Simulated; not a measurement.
# How long does PBE0 take for CH5ClMg?

CH5ClMg has 8 atoms, and is taken here as neutral and with spin multiplicity 1. A geometry optimisation at the PBE0-D4/def2-SVP level (75 basis functions) finished in 15 s, on 2 threads of an Arm Neoverse V2. Every run below took under a minute.

Neighbour distances at the start: Mg–Cl 2.21 Å, Mg–C 2.15 Å, C–H 1.10 Å, H–H 0.71 Å. No bond of normal length joins CH3ClMg and H2, which come within 2.25 Å. Geometry optimisation, run with an electronic-structure code. Settings: def2-SVP (75 functions). PBE0-D4 took 15 s on 2 threads of an Arm Neoverse V2. Result: energy −700.87726 hartree, dipole 2.24 D.

Neighbour distances at the start: Mg–Cl 2.38 Å, Mg–C 2.06 Å, C–H 1.10 to 1.11 Å, H–H 0.71 Å. No bond of normal length joins CH3ClMg and H2, which come within 2.64 Å. Geometry optimisation, run with an electronic-structure code. Settings: def2-SVP (75 functions). CAM-B3LYP-D4 took 19 s on 2 threads of an Intel Xeon Platinum 8488C (Sapphire Rapids). Result: energy −701.17419 hartree, dipole 2.13 D.

The PBE0-D4 run was launched with `dft run input.yaml --threads 2 --pin off --max-ram 3072MiB --backend cpu --events-out ev --progress --plain --runs-dir out`.

Each time is the wall time of a single run on a shared host, where other jobs can slow it. The times of the program are those of a development build of December 2026. Unless noted, its times include a search for a lower state from other starts. Results belong to these settings; their convergence is not shown here.
